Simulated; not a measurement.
# How long does PBE0 take for Se8?

Se8 (SMILES [Se]1[Se][Se][Se][Se][Se][Se][Se]1) has 8 atoms, and is taken here as neutral and with spin multiplicity 1. A geometry optimisation at the PBE0-D4/def2-TZVP level (384 basis functions) needed 4.6 min, on 4 threads of an Arm Neoverse V2.

Neighbour distances at the start: Se–Se 2.36 Å. Geometry optimisations, run with an electronic-structure code. Each one ran with 4 threads of an Arm Neoverse V2.

| Method | Basis | Energy (hartree) | Wall time |
| --- | --- | --- | --- |
| LDA | def2-SVP (256 functions) | −19182.94473 | 25 s |
| PBE-D4 | def2-SVP (256 functions) | −19207.43366 | 13 s |
| HF | def2-SVP (256 functions) | −19196.47116 | 2.0 min |
| PBE0-D4 | def2-TZVP (384 functions) | −19210.36899 | 4.6 min |

No ratio to PBE-D4/def2-SVP is drawn for PBE0-D4/def2-TZVP, since the runs differ in settings.

The PBE0-D4/def2-TZVP run was launched with `dft run input.yaml --threads 4 --pin off --max-ram 10240MiB --backend cpu --events-out ev --progress --plain --runs-dir out`.

Each time is the wall time of a single run on a host shared with other jobs, which makes it rough. The times of the program are those of a development build of December 2026. Unless noted, its times include a search for a lower state from other starts. Results belong to these settings; their convergence is not shown here.
